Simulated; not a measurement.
# CH4NOS at 2 levels of theory: results, times and hardware

CH4NOS (SMILES C[N-]SO) has 8 atoms, and is taken here with a charge of −1 and with spin multiplicity 1. A run at the r²SCAN-D4/def2-SVPD level (122 basis functions) finished in 2.0 s, on 2 threads of an Arm Neoverse V1. Every run below took under ten seconds.

Neighbour distances include: S–O 1.85 Å, N–S 1.59 Å, C–N 1.44 Å, O–H 0.96 Å. Single points, computed with an electronic-structure code. Each one ran with 2 threads of an Arm Neoverse V1.

| Method | Basis | Energy (hartree) | Wall time | Notes |
| --- | --- | --- | --- | --- |
| r²SCAN-D4 | def2-SVPD (122 functions) | −568.29663 | 2.0 s | no search from other starts |
| HF | STO-3G (28 functions) | −560.20321 | 0.10 s |  |

No ratio is drawn from the two times, since the runs differ in settings.

The r²SCAN-D4/def2-SVPD run was launched with `dft run input.yaml --threads 2 --pin off --max-ram 4350MiB --events-out events.jsonl --progress --plain --runs-dir runs`.

Each time is the wall time of a single run on a shared host, where other jobs can slow it. The program was a development build of December 2026, and later builds may differ in speed. Unless noted, its times include a search for a lower state from other starts. The results hold for the settings shown, and need not be converged.
